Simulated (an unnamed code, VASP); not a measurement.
# What PBE and HSE06 cost for SnSe

The system is a periodic cell of composition SnSe. A run at the HSE06 level (32 atoms, 1×1×1 shifted k mesh) needed 16 min in VASP, with 1 MPI rank on an AMD EPYC (Zen 5).

Cell: 32 atoms, space group Pnma, edges of 11.812, 8.416 and 9.117 Å, angles of 90°, 28.32 Å³ per atom. Single points with forces and stress, computed with VASP 6.6.1. Settings: no spin polarisation.

| Method | Basis | k mesh | Gap (eV) | Pressure (GPa) | Largest force (eV/Å) | Wall time | Hardware | Notes |
| --- | --- | --- | --- | --- | --- | --- | --- | --- |
| PBE | PAW (Se, Sn_d), 500 eV | 1×1×1 shifted | 1.67 | 0.0 | 0.171 | 5.2 min | 1 MPI rank, AMD EPYC (Zen 5) | symmetry off; also fields on a grid |
| r²SCAN | PAW (Se, Sn_d), 550 eV | 1×1×1 shifted | 1.98 | −1.1 | 0.254 | 14 min | 1 MPI rank, AMD EPYC (Zen 5) | symmetry off; also fields on a grid |
| HSE06 | PAW (Se, Sn_d), 400 eV | 1×1×1 shifted | 2.30 | −2.0 | 0.235 | 16 min | 1 MPI rank, AMD EPYC (Zen 5) | PRECFOCK = Fast; symmetry off |
| PBE0 | PAW (Se, Sn_d), 400 eV | 1×1×1 | 2.23 | −1.2 | 0.984 | 1.9 min | 1 × NVIDIA H100 + 1 MPI rank, AMD EPYC 7R13 (Zen 3) | PRECFOCK = Fast |

No ratio to PBE is drawn for r²SCAN, HSE06 or PBE0, since the runs differ in hardware or settings. The times of r²SCAN, HSE06 and PBE0 include a first step with PBE, which took 3.8 min, 2.4 min and 36 s.

The cell is the same as above. Single points with forces and stress, run with the unnamed code. Settings: no spin polarisation.

| Method | Basis | k mesh | Gap (eV) | Pressure (GPa) | Largest force (eV/Å) | Hardware |
| --- | --- | --- | --- | --- | --- | --- |
| PBE | PAW (an earlier set), 420 eV | 2×2×2 shifted | 1.68 | 0.0 | 0.040 | 8 threads, Intel Xeon Platinum 8259CL (Cascade Lake) |
| r²SCAN | PAW (an earlier set), 500 eV | 1×1×1 shifted | 1.98 | −1.2 | 0.265 | 8 threads, Intel Xeon Platinum 8259CL (Cascade Lake) |
| r²SCAN | PAW (an earlier set), 500 eV | 1×1×1 shifted | 1.98 | −1.2 | 0.265 | 1 × NVIDIA H100 + 2 threads, AMD EPYC 7R13 (Zen 3) |

No ratio to PBE is drawn for r²SCAN (CPU) or r²SCAN (GPU), since the runs differ in hardware or settings.

Each step of the HSE06 run was launched with `mpirun -np 1 vasp_std > vasp.out`.

Each time is the wall time of a single run on a host shared with other jobs, which makes it rough. Other jobs may have used the GPU too. The unnamed code was a development build of December 2026. Gaps are read on the k mesh, which can miss the band edges. The 1×1×1 mesh is coarse, and a denser one would cost more. The results hold for the settings shown, and need not be converged.
